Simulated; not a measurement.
# The cost of calculations on CH5CuOS

CH5CuOS (SMILES C[S][Cu-][OH2+]) has 9 atoms, and is taken here as neutral and with spin multiplicity 3, which need not be its ground state. A run at the BHLYP/cc-pVTZ level (232 basis functions) needed 58 s, on 4 threads of an Arm Neoverse V2.

Neighbour distances include: Cu–S 2.11 Å, Cu–O 1.98 Å, C–S 1.82 Å, O–H 0.96 Å. Single points, run with an electronic-structure code. Settings: unrestricted. Each one ran with 4 threads of an Arm Neoverse V2.
- BHLYP (cc-pVTZ, 232 functions): 58 s; energy −2154.94840 hartree
- LC-ωPBE (def2-TZVPD, 216 functions; also forces): 23 s; energy −2154.64601 hartree, dipole 3.93 D

No cost ratio is given, since the runs differ in settings.

The BHLYP/cc-pVTZ run was launched with `dft run in.yaml --threads 4 --pin off --events-out ev --progress --plain --max-ram 10444MiB`.

Times are wall-clock times, each measured once on a host shared with other jobs, which makes it rough. The program was a development build of December 2026, and later builds may differ in speed. Unless noted, its times include a search for a lower state from other starts. Results belong to these settings; their convergence is not shown here.
